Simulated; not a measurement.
# What r²SCAN and PBE0 cost for CH4OSSi

CH4OSSi (SMILES C[Si](O)=S) has 8 atoms, and is taken here as neutral and with spin multiplicity 3, which need not be its ground state. A run at the PBE0/def2-TZVPD level (202 basis functions) finished in 1.9 min, on 2 threads of an Intel Xeon at 2.5 GHz (Skylake/Cascade Lake). Every run below took under five minutes.

Neighbour distances include: Si–S 1.95 Å, Si–O 1.65 Å, Si–C 1.85 Å, O–H 0.97 Å. Single point, computed with an electronic-structure code. Settings: def2-TZVPD (202 functions); unrestricted. PBE0 took 1.9 min on 2 threads of an Intel Xeon at 2.5 GHz (Skylake/Cascade Lake). Result: energy −803.04437 hartree.

Another geometry was used too. Neighbour distances include: Si–S 1.99 Å, Si–O 1.62 Å, Si–C 1.88 Å, O–H 0.95 Å. Single point, computed with an electronic-structure code. Settings: def2-SVP (84 functions); unrestricted; no search from other starts. r²SCAN-D4 took 14 s on 2 threads of an Intel Xeon at 2.5 GHz (Skylake/Cascade Lake). Result: energy −802.93667 hartree.

The PBE0/def2-TZVPD run was launched with `dft run input.yaml --threads 2 --pin off --max-ram 4350MiB --events-out events.jsonl --progress --plain --runs-dir runs`.

Times are wall-clock times, each measured once on a host shared with other jobs, which makes it rough. The times of the program are those of a development build of December 2026. Unless noted, its times include a search for a lower state from other starts. The results hold for the settings shown, and need not be converged.
